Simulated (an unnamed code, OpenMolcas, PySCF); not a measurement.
# Timings for BGeH3Cl2: PBE, CCSD(T) and more

BGeH3Cl2 (SMILES Cl[B](Cl)[GeH3]) has 7 atoms, and is taken here as neutral and with spin multiplicity 1. A run at the CCSD(T)/cc-pVDZ level (92 basis functions) finished in 29 s in the unnamed code, on 1 thread of an Arm Neoverse V1.

Neighbour distances: B–Ge 2.07 Å, B–Cl 1.74 Å, Ge–H 1.54 Å. Single points, run with the unnamed code. Settings: cc-pVDZ (92 functions). Each run used 1 thread of an Arm Neoverse V1.

| Method | Energy (hartree) | Correlation energy (hartree) | HOMO–LUMO gap (eV) | Wall time | Notes |
| --- | --- | --- | --- | --- | --- |
| PBE | −3023.35845 | – | 4.13 | 9.9 s |  |
| revPBE | −3023.76073 | – | 4.17 | 9.9 s |  |
| r²SCAN | −3024.01266 | – | 4.66 | 21 s |  |
| HF | −3020.84291 | – | 12.78 | 5.1 s |  |
| B3LYP | −3024.17709 | – | 5.88 | 14 s |  |
| HSE06 | −3023.48484 | – | 5.48 | 14 s |  |
| ωB97X | −3024.13560 | – | 10.78 | 38 s |  |
| PBE-QIDH | −3022.90923 | – | – | 17 s | 20 frozen orbitals |
| MP2 | −3021.31482 | −0.47191 | – | 6.3 s | 20 frozen orbitals |
| RPA@PBE | −3021.60429 | −0.80576 | – | 16 s | 20 frozen orbitals |
| CCSD(T) | −3021.37917 | −0.53625 | – | 29 s | 20 frozen orbitals |

On like hardware and at like settings, HSE06 took about 1.4 times as long as PBE, PBE-QIDH about 1.7 times and RPA@PBE about 1.6 times. No ratio to PBE is drawn for MP2 or CCSD(T), since the runs differ in settings. MP2 gives 88 % of the correlation energy of CCSD(T).

The geometry is the same as above. Single point, run with PySCF 2.14.0. Settings: def2-TZVP (171 functions). G₀W₀@SVWN5 result: HOMO–LUMO gap 9.30 eV.

The GW gap is that between quasiparticle levels.

The geometry is the same as above. Single points, computed with OpenMolcas 26.06. Settings: cc-pVDZ (92 functions). Each run used 1 thread of an Intel Xeon 6975P-C (Granite Rapids).

| Method | Energy (hartree) | Correlation energy (hartree) | HOMO–LUMO gap (eV) | Dipole (D) | Notes |
| --- | --- | --- | --- | --- | --- |
| PBE | −3023.35844 | – | 4.13 | 0.17 | also forces |
| r²SCAN | −3024.01251 | – | 4.66 | 0.32 | also forces |
| HF | −3020.84291 | – | 12.78 | 0.62 | also forces |
| B3LYP | −3024.17709 | – | 5.88 | 0.25 | also forces |
| B2PLYP | −3023.36055 | – | – | – | 20 frozen orbitals |
| MP2 | −3021.31482 | −0.47191 | – | – | 20 frozen orbitals |
| CCSD(T) | −3021.37917 | −0.53625 | – | – | 20 frozen orbitals |

MP2 gives 88 % of the correlation energy of CCSD(T).

The CCSD(T)/cc-pVDZ (unnamed code) run was launched with `dft run molecule.yaml --threads 1 --pin off --max-ram 3480MiB --events-out events.jsonl --progress --plain --runs-dir runs`.

Times are wall-clock times, each measured once on a shared host, where other jobs can slow it. The times of the unnamed code are those of a development build of December 2026. Unless noted, its times include a search for a lower state from other starts. Results belong to these settings; their convergence is not shown here.
